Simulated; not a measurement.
# How long does r²SCAN take for LuH3?

The system is a crystal of composition LuH3. A run at the r²SCAN level (8 atoms, 8×8×10 k mesh) finished in 17 s, on 1 thread of an AMD EPYC 9R45 (Zen 5).

Starting cell: 8 atoms, space group C2/m, edges of 4.620, 4.620 and 4.473 Å, angles of 107.6°, 107.6° and 77.9°, 10.75 Å³ per atom. Relaxation of cell and atoms, computed with an electronic-structure code. Settings: plane waves to 420 eV with PAW; a 3×3×3 k mesh; no spin polarisation. PBE took 13 s on 1 thread of an AMD EPYC 9R45 (Zen 5). Result: relaxed volume 8.71 Å³/atom, no gap.

Another cell: 8 atoms, space group Cmcm, edges of 4.421, 4.421 and 3.537 Å, angles of 90°, 90° and 91°, 8.64 Å³ per atom. Single point with forces and stress, run with an electronic-structure code. Settings: plane waves to 500 eV with PAW; an 8×8×10 k mesh; no spin polarisation. r²SCAN took 17 s on 1 thread of an AMD EPYC 9R45 (Zen 5). Result: gap 0.19 eV, pressure −1.4 GPa, largest force 0.136 eV/Å.

The r²SCAN run was launched with `dft run input.yaml --threads 1 --pin off --max-ram 2560MiB --backend cpu --events-out ev --progress --plain --runs-dir out`.

Each time is the wall time of a single run on a shared host, where other jobs can slow it. The times of the program are those of a development build of December 2026. Gaps are read on the k mesh, which can miss the band edges. The 3×3×3 mesh is coarse, and a denser one would cost more. Results belong to these settings; their convergence is not shown here.
